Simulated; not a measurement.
# The cost of calculations on Si2N3H7

Si2N3H7 has 12 atoms, and is taken here as neutral and with spin multiplicity 1. A run at the CCSD(T)/def2-TZVPP level (275 basis functions) took 3.1 min, on 4 threads of an Arm Neoverse V2. Every run below took under five minutes.

Neighbour distances: Si–N 1.62 to 1.93 Å, Si–H 1.54 Å, N–H 1.00 to 1.01 Å. Single points, computed with an electronic-structure code. Each one ran with 4 threads of an Arm Neoverse V2.

| Method | Basis | Energy (hartree) | Correlation energy (hartree) | HOMO–LUMO gap (eV) | Dipole (D) | Wall time | Notes |
| --- | --- | --- | --- | --- | --- | --- | --- |
| LDA | def2-TZVPP (275 functions) | −743.89368 | – | 1.89 | – | 1.4 s |  |
| revPBE-D4 | def2-TZVPP (275 functions) | −747.43157 | – | 1.95 | – | 2.4 s |  |
| B97M-V | def2-TZVPP (275 functions) | −747.40567 | – | 2.33 | – | 8.5 s |  |
| r²SCAN-D4 | def2-TZVPP (275 functions) | −747.43433 | – | 2.47 | 9.48 | 5.5 s | also forces |
| CAM-B3LYP-D4 | def2-TZVPP (275 functions) | −747.52798 | – | 5.72 | – | 3.8 s |  |
| HSE06-D4 | def2-TZVPP (275 functions) | −747.12578 | – | 2.91 | – | 3.5 s |  |
| PBE0-D4 | def2-TZVPP (275 functions) | −747.14804 | – | 3.67 | – | 3.5 s |  |
| PBE-QIDH | def2-TZVPP (275 functions) | −746.94505 | – | – | – | 6.0 s | 13 frozen orbitals |
| MP2 | def2-QZVPP (521 functions) | −746.37372 | −0.93325 | – | – | 25 s | 13 frozen orbitals |
| RPA@PBE | def2-TZVPP (275 functions) | −746.78835 | −1.43916 | – | – | 7.0 s | 13 frozen orbitals |
| CCSD(T) | def2-TZVPP (275 functions) | −746.36426 | −0.95072 | – | – | 3.1 min | 13 frozen orbitals |

At the same numerical settings on the same kind of machine, PBE-QIDH/def2-TZVPP took about 4.3 times as long as LDA/def2-TZVPP, RPA@PBE/def2-TZVPP about 5.0 times and CCSD(T)/def2-TZVPP about 130 times. No ratio to LDA/def2-TZVPP is drawn for r²SCAN-D4/def2-TZVPP or MP2/def2-QZVPP, since the runs differ in settings.

Times are wall-clock times, each measured once on a host shared with other jobs, which makes it rough. The program was a development build of December 2026, and later builds may differ in speed. Unless noted, its times include a search for a lower state from other starts. The results hold for the settings shown, and need not be converged.
